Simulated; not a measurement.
# What PBEsol and r²SCAN cost for NiC

The system is a crystal of composition NiC. A relaxation of cell and atoms at the r²SCAN level (8 atoms, 10×10×10 k mesh) needed 11 min, on 2 threads of an Intel Xeon Platinum 8488C (Sapphire Rapids).

Starting cell: 8 atoms, space group P2_13, edges of 4.020 Å, angles of 90°, 8.12 Å³ per atom. Relaxation of cell and atoms, run with an electronic-structure code. Settings: plane waves to 500 eV with PAW; a 10×10×10 k mesh; no spin polarisation. r²SCAN took 11 min on 2 threads of an Intel Xeon Platinum 8488C (Sapphire Rapids). Result: relaxed volume 8.25 Å³/atom, no gap.

Starting cell: 8 atoms, space group P2_13, edges of 4.023 Å, angles of 90°, 8.14 Å³ per atom. Relaxation of cell and atoms, computed with an electronic-structure code. Further output: fields on a grid. Settings: plane waves to 420 eV with PAW; a 10×10×10 k mesh; no spin polarisation. PBEsol took 2.9 min on 2 threads of an Arm Neoverse V2. Result: relaxed volume 8.05 Å³/atom, no gap.

The r²SCAN run was launched with `dft run input.yaml --threads 2 --pin off --max-ram 5120MiB --backend cpu --events-out ev --progress --plain --runs-dir out`.

Each time is the wall time of a single run on a shared host, where other jobs can slow it. The program was a development build of December 2026, and later builds may differ in speed. The results hold for the settings shown, and need not be converged.
